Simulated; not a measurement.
# Timings for C4H7BN2: r²SCAN, CCSD(T) and more

C4H7BN2 (SMILES Bc1c[nH]nc1C) has 14 atoms, and is taken here as neutral and with spin multiplicity 1. A run at the CCSD(T)/def2-SVP level (133 basis functions) took 40 s, on 2 threads of an Arm Neoverse V2. Every run below took under a minute.

Neighbour distances include: N–N 1.36 Å, C–N 1.34 to 1.35 Å, C–C 1.41 to 1.50 Å, B–C 1.52 Å. Single points, run with an electronic-structure code. Each run used 2 threads of an Arm Neoverse V2.

| Method | Basis | Energy (hartree) | Correlation energy (hartree) | Wall time | Notes |
| --- | --- | --- | --- | --- | --- |
| MP2 | def2-TZVPP (315 functions) | −290.35685 | −1.15217 | 14 s | 7 frozen orbitals |
| CCSD(T) | def2-SVP (133 functions) | −289.91686 | −1.03323 | 40 s | 7 frozen orbitals |

No cost ratio is given, since the runs differ in settings.

Another geometry was used too. Neighbour distances include: N–N 1.34 Å, C–N 1.32 to 1.34 Å, C–C 1.39 to 1.48 Å, B–C 1.52 Å. Single point, computed with an electronic-structure code. Settings: def2-SVP (133 functions); no search from other starts. r²SCAN-D4 took 3.3 s on 2 threads of an Arm Neoverse V2. Result: energy −290.58105 hartree, HOMO–LUMO gap 4.44 eV.

The CCSD(T)/def2-SVP run was launched with `dft run input.yaml --threads 2 --pin off --max-ram 5220MiB --events-out events.jsonl --progress --plain --runs-dir runs`.

Times are wall-clock times, each measured once on a shared host, where other jobs can slow it. The program was a development build of December 2026, and later builds may differ in speed. Unless noted, its times include a search for a lower state from other starts. The results hold for the settings shown, and need not be converged.
